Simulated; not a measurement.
# GaSiH2Cl3 at 4 levels of theory: results, times and hardware

GaSiH2Cl3 (SMILES Cl[SiH2][Ga]([Cl])[Cl]) has 7 atoms, and is taken here as neutral and with spin multiplicity 1. A run at the CCSD(T)/def2-SVP level (114 basis functions) finished in 12 s, on 2 threads of an Arm Neoverse V2. Every run below took under a minute.

Neighbour distances: Ga–Cl 2.17 to 2.18 Å, Ga–Si 2.43 Å, Si–Cl 2.07 Å, Si–H 1.48 Å. Single points, computed with an electronic-structure code. Hardware for each run: 2 threads of an Arm Neoverse V2.
- PBE0 (def2-TZVPD, 253 functions; also forces): 18 s; energy −3595.54584 hartree, HOMO–LUMO gap 6.15 eV, dipole 2.32 D
- MP2 (def2-TZVPP, 244 functions; 29 frozen orbitals): 8.1 s; energy −3592.97283 hartree, correlation energy −0.89521 hartree
- CCSD(T) (def2-SVP, 114 functions; 29 frozen orbitals): 12 s; energy −3592.00445 hartree, correlation energy −0.75332 hartree

No ratio to PBE0/def2-TZVPD is drawn for MP2/def2-TZVPP or CCSD(T)/def2-SVP, since the runs differ in settings.

Another geometry was used too. Neighbour distances: Ga–Cl 2.11 to 2.12 Å, Ga–Si 2.42 Å, Si–Cl 2.01 Å, Si–H 1.47 Å. Single point, run with an electronic-structure code. Settings: def2-SVP (114 functions); no search from other starts. r²SCAN-D4 took 2.6 s on 2 threads of an Arm Neoverse V2. Result: energy −3595.42951 hartree, HOMO–LUMO gap 4.77 eV.

The CCSD(T)/def2-SVP run was launched with `dft run input.yaml --threads 2 --pin off --max-ram 4350MiB --events-out events.jsonl --progress --plain --runs-dir runs`.

Times are wall-clock times, each measured once on a shared host, where other jobs can slow it. The program was a development build of December 2026, and later builds may differ in speed. Unless noted, its times include a search for a lower state from other starts. Results belong to these settings; their convergence is not shown here.
